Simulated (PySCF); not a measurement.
# What BLYP and PBE0 cost for C3H4N2Zn

C3H4N2Zn has 10 atoms, and is taken here with a charge of +2 and with spin multiplicity 1. A run at the PBE0-D3(BJ)/def2-TZVP level (227 basis functions) took 21 s in PySCF, on 1 thread of an Arm Neoverse N1.

Neighbour distances include: Zn–N 1.89 Å, N–N 1.36 Å, C–N 1.33 to 1.37 Å, C–C 1.38 to 1.40 Å. Single points, run with PySCF 2.14.0 (with in-house routines). Settings: def2-TZVP (227 functions); density fitting. Each run used 1 thread of an Arm Neoverse N1.
- BLYP-D3(BJ): 60 s; energy −2004.97975 hartree, HOMO–LUMO gap 0.34 eV
- PBE0-D3(BJ): 21 s; energy −2004.44490 hartree, HOMO–LUMO gap 1.99 eV
- ωB97X-D3(BJ): 30 s; energy −2004.98916 hartree, HOMO–LUMO gap 6.22 eV

On like hardware and at like settings, PBE0-D3(BJ) took about 0.35 times as long as BLYP-D3(BJ). A ratio under one can come from fewer iterations or a quieter host.

Times are wall-clock times, each measured once on a host shared with other jobs, which makes it rough. The results hold for the settings shown, and need not be converged.
